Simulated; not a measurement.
# Timings for Ga4S5: PBE, PBE0 and more

Ga4S5 has 9 atoms, and is taken here with a charge of −1 and with spin multiplicity 2. A run at the PBE0-D4/def2-SVP level (218 basis functions) needed 19 s, on 4 threads of an Arm Neoverse V2. Every run below took under a minute.

Neighbour distances: Ga–S 2.15 to 2.40 Å, S–S 2.12 Å. Single points, run with an electronic-structure code. Settings: def2-SVP (218 functions); unrestricted; no search from other starts. Each one ran with 4 threads of an Arm Neoverse V2.

| Method | Energy (hartree) | Wall time | Notes |
| --- | --- | --- | --- |
| PBE-D4 | −9687.18219 | 8.5 s | started from an earlier run |
| revPBE-D4 | −9688.28435 | 8.5 s | started from an earlier run |
| PBE0-D4 | −9687.48200 | 19 s |  |

No ratio to PBE-D4 is drawn for PBE0-D4, since the runs differ in settings. The highest filled level lies above zero in at least one run, where the extra charge is then held only by the finite basis.

The PBE0-D4 run was launched with `dft run in.yaml --threads 4 --pin off --events-out ev --progress --plain --max-ram 6963MiB`.

Each time is the wall time of a single run on a host shared with other jobs, which makes it rough. The times of the program are those of a development build of December 2026. The results hold for the settings shown, and need not be converged.
